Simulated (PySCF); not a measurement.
# The cost of calculations on C7H12O

C7H12O (SMILES CC(=O)C1CCCC1) has 20 atoms, and is taken here as neutral and with spin multiplicity 1. A TDDFT calculation at the PBE0/def2-SVPD level (259 basis functions) took 68 s in PySCF, on 1 thread of an Arm Neoverse V1.

Neighbour distances: C–O 1.20 Å, C–C 1.51 to 1.55 Å, C–H 1.09 Å. TDDFT calculation with polarisability, computed with PySCF 2.14.0 (with in-house routines). Settings: def2-SVPD (259 functions); density fitting. PBE0 (6 singlets and 2 triplets) took 68 s on 1 thread of an Arm Neoverse V1. Result: lowest singlet excitation 4.54 eV, HOMO–LUMO gap 6.84 eV.

Another geometry was used too. Neighbour distances: C–O 1.21 Å, C–C 1.51 to 1.56 Å, C–H 1.10 Å. Single point, computed with PySCF 2.14.0 (with in-house routines). Settings: ma-def2-SVP (204 functions); density fitting. HSE06 took 34 s on 1 thread of an Arm Neoverse V1. Result: energy −348.57397 hartree, HOMO–LUMO gap 5.98 eV, dipole 2.89 D.

Each time is the wall time of a single run on a shared host, where other jobs can slow it. Results belong to these settings; their convergence is not shown here.
